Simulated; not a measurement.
How long does r²SCAN take for CrHO3Cl?

CrHO3Cl has 6 atoms, and is taken here as neutral and with spin multiplicity 1. A run at the r²SCAN-D4/def2-SVP level (96 basis functions) needed 2.3 s, on 2 threads of an Arm Neoverse V2. Every run below took under ten seconds.

Neighbour distances: Cr–Cl 2.02 Å, Cr–O 1.64 to 1.77 Å, O–O 1.32 Å, O–H 0.96 Å. Single points, computed with an electronic-structure code. Each one ran with 2 threads of an Arm Neoverse V2.

Method     Basis                    Energy (hartree)  HOMO–LUMO gap (eV)  Wall time  Notes
r²SCAN-D4  def2-SVP (96 functions)  −1730.29281       0.68                2.3 s      no search from other starts
HF         STO-3G (43 functions)    −1709.07313       –                   0.95 s

No cost ratio is given, since the runs differ in settings.

The r²SCAN-D4/def2-SVP run was launched with:
    dft run input.yaml --threads 2 --pin off --max-ram 5220MiB --events-out events.jsonl --progress --plain --runs-dir runs

Times are wall-clock times, each measured once on a host shared with other jobs, which makes it rough. The program was a development build of December 2026, and later builds may differ in speed. Unless noted, its times include a search for a lower state from other starts. Results belong to these settings; their convergence is not shown here.
